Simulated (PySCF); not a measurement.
# The cost of calculations on CH9PS2Si2

CH9PS2Si2 (SMILES CS[SiH](P)S[SiH3]) has 15 atoms, and is taken here as neutral and with spin multiplicity 1. A TDDFT calculation at the PBE0/def2-SVPD level (218 basis functions) took 35 s in PySCF, on 1 thread of an Arm Neoverse V2. Every run below took under a minute.

Neighbour distances include: Si–S 2.14 to 2.16 Å, Si–P 2.24 Å, C–S 1.82 Å, P–H 1.38 Å. TDDFT calculations with polarisability, computed with PySCF 2.14.0 (with in-house routines). Settings: density fitting.

| Method | Basis | Lowest singlet excitation (eV) | HOMO–LUMO gap (eV) | Wall time | Hardware | Notes |
| --- | --- | --- | --- | --- | --- | --- |
| BHandHLYP | 6-31++G** (182 functions) | 5.55 | 7.99 | 24 s | 1 thread, Arm Neoverse V1 | 1 singlet and 2 triplets; Tamm–Dancoff |
| PBE0 | def2-SVPD (218 functions) | 5.16 | 6.37 | 35 s | 1 thread, Arm Neoverse V2 | 6 singlets and 2 triplets; also fields on a grid |
| WP04 | def2-SVPD (218 functions) | 5.20 | 5.77 | 31 s | 1 thread, Arm Neoverse V2 | 6 singlets and 5 triplets |

No ratio to BHandHLYP/6-31++G** is drawn for PBE0/def2-SVPD or WP04/def2-SVPD, since the runs differ in hardware and settings.

Each time is the wall time of a single run on a host shared with other jobs, which makes it rough. The results hold for the settings shown, and need not be converged.
